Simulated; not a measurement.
# The cost of calculations on C2H2LiP

C2H2LiP (SMILES [Li][CH]1[CH+][P]1) has 6 atoms, and is taken here with a charge of +1 and with spin multiplicity 2. A run at the r²SCAN-D4/def2-SVP level (65 basis functions) needed 1.9 s, on 2 threads of an Arm Neoverse V2.

Neighbour distances: C–P 1.73 to 2.22 Å, C–C 1.35 Å, Li–C 2.03 Å, C–H 1.07 to 1.11 Å. Single points, run with an electronic-structure code. Settings: unrestricted. Each run used 2 threads of an Arm Neoverse V2.

| Method | Basis | Energy (hartree) | Wall time | Notes |
| --- | --- | --- | --- | --- |
| r²SCAN-D4 | def2-SVP (65 functions) | −425.70213 | 1.9 s | no search from other starts |
| HF | STO-3G (26 functions) | −419.94795 | 0.24 s |  |

No cost ratio is given, since the runs differ in settings. ⟨S²⟩ of the unrestricted determinant reaches 1.06, against 0.75 for a pure spin state.

The r²SCAN-D4/def2-SVP run was launched with `dft run input.yaml --threads 2 --pin off --max-ram 4350MiB --events-out events.jsonl --progress --plain --runs-dir runs`.

Each time is the wall time of a single run on a host shared with other jobs, which makes it rough. The program was a development build of December 2026, and later builds may differ in speed. Unless noted, its times include a search for a lower state from other starts. The results hold for the settings shown, and need not be converged.
